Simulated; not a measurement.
# What PBE and CCSD(T) cost for C3H5Al

C3H5Al has 9 atoms, and is taken here as neutral and with spin multiplicity 1. A run at the CCSD(T)/def2-TZVPP level (205 basis functions) finished in 51 s, on 2 threads of an Arm Neoverse V2. Every run below took under a minute.

Neighbour distances: Al–C 1.92 Å, C–C 1.30 to 1.53 Å, Al–H 1.58 Å, C–H 1.08 to 1.09 Å. Single points, computed with an electronic-structure code. Settings: def2-TZVPP (205 functions). Each one ran with 2 threads of an Arm Neoverse V2.
- PBE-D4: 1.9 s; energy −359.40468 hartree
- r²SCAN-D4: 4.4 s; energy −359.59757 hartree
- B3LYP-D4: 2.4 s; energy −359.73839 hartree
- PBE0-D4: 2.5 s; energy −359.44132 hartree, HOMO–LUMO gap 5.43 eV
- ωB97M-V: 8.0 s; energy −359.62350 hartree
- CCSD(T) (8 frozen orbitals): 51 s; energy −358.99786 hartree, correlation energy −0.61810 hartree

At the same numerical settings on the same kind of machine, r²SCAN-D4 took about 2.3 times as long as PBE-D4, ωB97M-V about 4.2 times and CCSD(T) about 27 times.

The CCSD(T) run was launched with `dft run in.yaml --threads 2 --pin off --events-out ev --progress --plain --max-ram 4352MiB`.

Times are wall-clock times, each measured once on a shared host, where other jobs can slow it. The program was a development build of December 2026, and later builds may differ in speed. Unless noted, its times include a search for a lower state from other starts. The results hold for the settings shown, and need not be converged.
